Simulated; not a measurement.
Timings for InSnSiO: r²SCAN, CCSD(T) and more

InSnSiO (SMILES [O]1[Si]2=[Sn-][In]12) has 4 atoms, and is taken here with a charge of −1 and with spin multiplicity 1. A run at the CCSD(T)/def2-SVPD level (111 basis functions) needed 40 s, on 2 threads of an Intel Xeon Platinum 8259CL (Cascade Lake). Every run below took under a minute.

Neighbour distances include: In–Sn 3.06 Å, Sn–Si 2.46 Å, In–Si 2.73 Å, In–O 2.34 Å. Single points, computed with an electronic-structure code. Settings: core potential. Each one ran with 2 threads of an Intel Xeon Platinum 8259CL (Cascade Lake).

Method   Basis                        Energy (hartree)  Correlation energy (hartree)  HOMO–LUMO gap (eV)  Wall time  Notes
PBE0     def2-TZVPD (195 functions)   −769.12657        –                             2.27                8.4 s      also forces
MP2      def2-TZVPPD (200 functions)  −767.44376        −0.97274                      –                   20 s       14 frozen orbitals
CCSD(T)  def2-SVPD (111 functions)    −766.80721        −0.54085                      –                   40 s       14 frozen orbitals

No ratio to PBE0/def2-TZVPD is drawn for MP2/def2-TZVPPD or CCSD(T)/def2-SVPD, since the runs differ in settings.

Another geometry was used too. Neighbour distances include: In–Sn 2.84 Å, Sn–Si 2.50 Å, In–Si 3.08 Å, In–O 2.17 Å. Single point, computed with an electronic-structure code. Settings: def2-SVPD (111 functions); no search from other starts; core potential. r²SCAN-D4 took 2.0 s on 2 threads of an Intel Xeon Platinum 8259CL (Cascade Lake). Result: energy −769.18489 hartree, HOMO–LUMO gap 0.75 eV.

The highest filled level lies above zero in at least one run, where the extra charge is then held only by the finite basis.

The CCSD(T)/def2-SVPD run was launched with:
    dft run input.yaml --threads 2 --pin off --max-ram 4350MiB --events-out events.jsonl --progress --plain --runs-dir runs

Times are wall-clock times, each measured once on a shared host, where other jobs can slow it. The times of the program are those of a development build of December 2026. Unless noted, its times include a search for a lower state from other starts. Results belong to these settings; their convergence is not shown here.
